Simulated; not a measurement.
# The cost of calculations on CH3Al2Br

CH3Al2Br has 7 atoms, and is taken here as neutral and with spin multiplicity 1. A run at the CCSD(T)/def2-SVP level (97 basis functions) needed 5.7 s, on 1 thread of an Intel Xeon 6975P-C (Granite Rapids). Every run below took under ten seconds.

Neighbour distances: Al–Br 2.49 to 2.72 Å, Al–Al 2.71 Å, Al–C 1.97 Å, C–H 1.10 Å. Single points, computed with an electronic-structure code. Each one ran with 1 thread of an Intel Xeon 6975P-C (Granite Rapids).
- PBE0 (def2-TZVPD, 207 functions; also forces): 8.4 s; energy −3098.41905 hartree, HOMO–LUMO gap 2.97 eV, dipole 1.53 D
- MP2 (def2-TZVPP, 205 functions; 20 frozen orbitals): 6.0 s; energy −3096.51522 hartree, correlation energy −0.58378 hartree
- CCSD(T) (def2-SVP, 97 functions; 20 frozen orbitals): 5.7 s; energy −3095.93653 hartree, correlation energy −0.53335 hartree

No ratio to PBE0/def2-TZVPD is drawn for MP2/def2-TZVPP or CCSD(T)/def2-SVP, since the runs differ in settings.

The CCSD(T)/def2-SVP run was launched with `dft run input.yaml --threads 1 --pin off --max-ram 2610MiB --events-out events.jsonl --progress --plain --runs-dir runs`.

Each time is the wall time of a single run on a host shared with other jobs, which makes it rough. The program was a development build of December 2026, and later builds may differ in speed. Unless noted, its times include a search for a lower state from other starts. The results hold for the settings shown, and need not be converged.
